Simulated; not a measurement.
# Timings for C2H5AlCaO: HF and r²SCAN

C2H5AlCaO has 10 atoms, and is taken here as neutral and with spin multiplicity 1. A run at the r²SCAN-D4/def2-SVP level (109 basis functions) took 2.5 s, on 2 threads of an Arm Neoverse V2. Every run below took under ten seconds.

Neighbour distances include: Ca–Al 2.90 Å, Ca–O 2.75 Å, Ca–C 3.12 to 3.14 Å, Al–O 1.67 Å. Single points, computed with an electronic-structure code. Hardware for each run: 2 threads of an Arm Neoverse V2.
- r²SCAN-D4 (def2-SVP, 109 functions; no search from other starts): 2.5 s; energy −1073.95465 hartree
- HF (STO-3G, 42 functions): 0.20 s; energy −1060.38482 hartree

No cost ratio is given, since the runs differ in settings.

The r²SCAN-D4/def2-SVP run was launched with `dft run input.yaml --threads 2 --pin off --max-ram 4350MiB --events-out events.jsonl --progress --plain --runs-dir runs`.

Times are wall-clock times, each measured once on a shared host, where other jobs can slow it. The times of the program are those of a development build of December 2026. Unless noted, its times include a search for a lower state from other starts. Results belong to these settings; their convergence is not shown here.
